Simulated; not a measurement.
The cost of calculations on ScZn2

The system is a crystal of composition ScZn2. A relaxation of cell and atoms at the r²SCAN level (6 atoms, 10×10×10 k mesh) took 9.7 min, on 1 thread of an Intel Xeon Platinum 8488C (Sapphire Rapids). Every run below took under ten minutes.

Starting cell: 6 atoms, space group Imma, edges of 5.529 Å, angles of 136.7°, 106.6° and 89.2°, 17.69 Å³ per atom. Relaxation of cell and atoms, run with an electronic-structure code. Settings: plane waves to 500 eV with PAW; a 10×10×10 k mesh; no spin polarisation. r²SCAN took 9.7 min on 1 thread of an Intel Xeon Platinum 8488C (Sapphire Rapids). Result: relaxed volume 17.12 Å³/atom, no gap.

Starting cell: 6 atoms, space group Imma, edges of 5.487 Å, angles of 136.5°, 107.1° and 88.9°, 17.32 Å³ per atom. Relaxation of cell and atoms, run with an electronic-structure code. Settings: plane waves to 420 eV with PAW; a 10×10×10 k mesh; no spin polarisation. PBEsol took 7.6 min on 1 thread of an Arm Neoverse V1. Result: relaxed volume 16.71 Å³/atom, no gap.

The r²SCAN run was launched with:
    dft run input.yaml --threads 1 --pin off --max-ram 2560MiB --backend cpu --events-out ev --progress --plain --runs-dir out

Times are wall-clock times, each measured once on a host shared with other jobs, which makes it rough. The program was a development build of December 2026, and later builds may differ in speed. The results hold for the settings shown, and need not be converged.
